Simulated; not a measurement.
# The cost of calculations on Ti4CS8O

The system is a slab of composition Ti4CS8O. A run at the r²SCAN level (14 atoms, 5×5×1 k mesh) took 94 s, on 4 threads of an Arm Neoverse V2. Every run below took under five minutes.

Cell: 14 atoms, edges of 6.824, 6.824 and 21.998 Å, angles of 90°, 90° and 120°. Single points with forces and bands on a path, computed with an electronic-structure code. Settings: a 5×5×1 k mesh; no spin polarisation. Each run used 4 threads of an Arm Neoverse V2.

| Method | Basis | Gap (eV) | Largest force (eV/Å) | Wall time |
| --- | --- | --- | --- | --- |
| BLYP | PAW, 420 eV | 0.10 | 3.645 | 48 s |
| PBEsol | PAW, 420 eV | – | 3.405 | 48 s |
| r²SCAN | PAW, 500 eV | 0.28 | 4.591 | 94 s |

No ratio to BLYP is drawn for r²SCAN, since the runs differ in settings. The forces show that the atoms are well away from equilibrium.

The r²SCAN run was launched with `dft run input.yaml --threads 4 --pin off --max-ram 11264MiB --backend cpu --events-out ev --progress --plain --runs-dir out`.

Each time is the wall time of a single run on a shared host, where other jobs can slow it. The program was a development build of December 2026, and later builds may differ in speed. Gaps lie between the cell's highest filled and lowest empty level on the k mesh. The results hold for the settings shown, and need not be converged.
